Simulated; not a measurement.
# The cost of calculations on CHAlNNa

CHAlNNa has 5 atoms, and is taken here as neutral and with spin multiplicity 1. A run at the r²SCAN-D4/def2-SVP level (66 basis functions) finished in 3.3 s, on 1 thread of an Intel Xeon at 2.5 GHz (Skylake/Cascade Lake). Every run below took under ten seconds.

Neighbour distances include: Na–Al 2.90 Å, Al–N 1.72 Å, Na–N 2.17 Å, Na–C 2.26 Å. Single points, run with an electronic-structure code. Each run used 1 thread of an Intel Xeon at 2.5 GHz (Skylake/Cascade Lake).

| Method | Basis | Energy (hartree) | Wall time | Notes |
| --- | --- | --- | --- | --- |
| r²SCAN-D4 | def2-SVP (66 functions) | −497.81138 | 3.3 s | no search from other starts |
| HF | STO-3G (29 functions) | −490.45492 | 0.50 s |  |

No ratio is drawn from the two times, since the runs differ in settings.

The r²SCAN-D4/def2-SVP run was launched with `dft run input.yaml --threads 1 --pin off --max-ram 2610MiB --events-out events.jsonl --progress --plain --runs-dir runs`.

Times are wall-clock times, each measured once on a shared host, where other jobs can slow it. The times of the program are those of a development build of December 2026. Unless noted, its times include a search for a lower state from other starts. The results hold for the settings shown, and need not be converged.
